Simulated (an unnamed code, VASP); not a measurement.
# How long does HSE06 take for LaAgS2?

The system is a crystal of composition LaAgS2. A run at the HSE06 level (4 atoms, 4×4×4 k mesh) took 3.0 min in the unnamed code, on 2 threads of an Arm Neoverse N1.

Cell: 4 atoms, space group P4/mmm, edges of 4.130, 4.130 and 5.605 Å, angles of 90°, 23.90 Å³ per atom. Single points with forces and stress, run with the unnamed code. Settings: no spin polarisation.

| Method | Basis | k mesh | Gap (eV) | Pressure (GPa) | Wall time | Hardware | Notes |
| --- | --- | --- | --- | --- | --- | --- | --- |
| PBE | PAW, 420 eV | 4×4×4 | none | −0.1 | 1.1 s | 4 threads, Arm Neoverse V1 |  |
| r²SCAN | PAW, 500 eV | 6×6×4 | none | 0.0 | 13 s | 2 threads, Arm Neoverse N1 |  |
| HSE06 | PAW, 420 eV | 4×4×4 | 0.34 | 0.2 | 3.0 min | 2 threads, Arm Neoverse N1 | also bands on a path |
| PBE0 | PAW, 420 eV | 4×4×4 | 1.03 | 0.2 | 2.9 min | 2 threads, Arm Neoverse N1 | also bands on a path |

No ratio to PBE is drawn for r²SCAN, HSE06 or PBE0, since the runs differ in hardware and settings. HSE06 gives a gap of 0.34 eV where PBE gives none.

Starting cell: 4 atoms, space group P4/mmm, edges of 4.131, 4.131 and 5.614 Å, angles of 90°, 23.95 Å³ per atom. Relaxations of cell and atoms, run with VASP 6.6.1. Settings: plane waves to 600 eV with PAW (Ag, La, S); a 6×6×4 k mesh; no spin polarisation.

| Method | Relaxed volume (Å³/atom) | Gap (eV) | Hardware |
| --- | --- | --- | --- |
| LDA | 22.15 | none | 1 MPI rank, Intel Xeon 6975P-C (Granite Rapids) |
| r²SCAN | 23.83 | none | 1 MPI rank, virtual AMD Turin |

The cell relaxes to 23.83 Å³ per atom with r²SCAN, against 22.15 with LDA.

Starting cell: 4 atoms, space group P4/mmm, edges of 4.130, 4.130 and 5.605 Å, angles of 90°, 23.90 Å³ per atom. Relaxation of cell and atoms, run with the unnamed code. Settings: plane waves to 420 eV with PAW; a 4×4×4 k mesh; no spin polarisation. HSE06 took 4.1 min on 2 threads of an Arm Neoverse N1. Result: relaxed volume 24.01 Å³/atom, gap 0.37 eV.

The HSE06 (single point) run was launched with `dft run input.yaml --threads 2 --pin off --max-ram 2211MiB --backend cpu --events-out ev --progress --plain --runs-dir out`.

Each time is the wall time of a single run on a shared host, where other jobs can slow it. The times of the unnamed code are those of a development build of December 2026. Gaps are read on the k mesh, which can miss the band edges. Results belong to these settings; their convergence is not shown here.
